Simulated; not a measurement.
# How long does r²SCAN take for HgTe?

The system is a crystal of composition HgTe. A run at the r²SCAN level (4 atoms, 6×6×6 k mesh) took 19 s, on 1 thread of an AMD EPYC 9R45 (Zen 5), building on an earlier run. Every run below took under five minutes.

Cell: 4 atoms, space group Cmme, edges of 5.225, 5.225 and 6.826 Å, angles of 90°, 90° and 87.5°, 46.54 Å³ per atom. Single points, run with an electronic-structure code. Settings: a 6×6×6 k mesh; no spin polarisation. Hardware for each run: 1 thread of an AMD EPYC 9R45 (Zen 5).
- PBE (plane waves to 420 eV with PAW; also forces, stress, bands on a path, DOS, Bader charges, populations and fields on a grid): 68 s; gap 1.53 eV, pressure 0.0 GPa
- r²SCAN (plane waves to 500 eV with PAW; started from an earlier run; also analysis of states): 19 s; gap 1.81 eV

No cost ratio is given, since the runs differ in settings.

The r²SCAN run was launched with `dft run input.yaml --threads 1 --pin off --max-ram 2560MiB --backend cpu --events-out ev --progress --plain --runs-dir out`.

Each time is the wall time of a single run on a host shared with other jobs, which makes it rough. The program was a development build of December 2026, and later builds may differ in speed. Gaps are read on the k mesh, which can miss the band edges. Results belong to these settings; their convergence is not shown here.
